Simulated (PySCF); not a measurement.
# What PBE0 and B3LYP cost for C5H11NSe

C5H11NSe (SMILES CCN(C)C(C)=[Se]) has 18 atoms, and is taken here as neutral and with spin multiplicity 1. A run at the B3LYP/pcSseg-1 level (198 basis functions) finished in 15 s in PySCF, on 1 thread of an Arm Neoverse V2.

Neighbour distances: C–Se 1.77 Å, C–N 1.40 to 1.45 Å, C–C 1.49 to 1.53 Å, C–H 1.09 to 1.10 Å. The geometry need not be a minimum. Single points, computed with PySCF 2.14.0 (with in-house routines). Settings: pcSseg-1 (198 functions); density fitting. Each run used 1 thread of an Arm Neoverse V2.
- B3LYP: 15 s; energy −2653.17362 hartree, HOMO–LUMO gap 3.09 eV, dipole 3.09 D
- PBE0: 14 s; energy −2652.53433 hartree, HOMO–LUMO gap 3.52 eV, dipole 3.21 D

Each time is the wall time of a single run on a host shared with other jobs, which makes it rough. The results hold for the settings shown, and need not be converged.
